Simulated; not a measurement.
# What PBE and r²SCAN cost for RbTi2P3O12

The system is a periodic cell of composition RbTi2P3O12. A run at the r²SCAN level (36 atoms, 3×3×3 k mesh) finished in 70 s, on 1 thread of an Intel Xeon 6975P-C (Granite Rapids). Every run below took under five minutes.

Cell: 36 atoms, space group R-3c, edges of 9.311 Å, angles of 53.9°, 13.59 Å³ per atom. Single points with forces, stress, populations and field gradients, computed with an electronic-structure code. Settings: a 3×3×3 k mesh; no spin polarisation. Hardware for each run: 1 thread of an Intel Xeon 6975P-C (Granite Rapids).
- PBE (plane waves to 420 eV with PAW): 36 s; gap 2.67 eV, pressure 0.2 GPa, largest force 0.148 eV/Å
- r²SCAN (plane waves to 500 eV with PAW; also fields on a grid): 70 s; gap 3.01 eV, pressure −4.8 GPa, largest force 0.339 eV/Å

No cost ratio is given, since the runs differ in settings.

The r²SCAN run was launched with `dft run input.yaml --threads 1 --pin off --max-ram 2560MiB --backend cpu --events-out ev --progress --plain --runs-dir out`.

Each time is the wall time of a single run on a host shared with other jobs, which makes it rough. The program was a development build of December 2026, and later builds may differ in speed. Gaps are read on the k mesh, which can miss the band edges. Results belong to these settings; their convergence is not shown here.
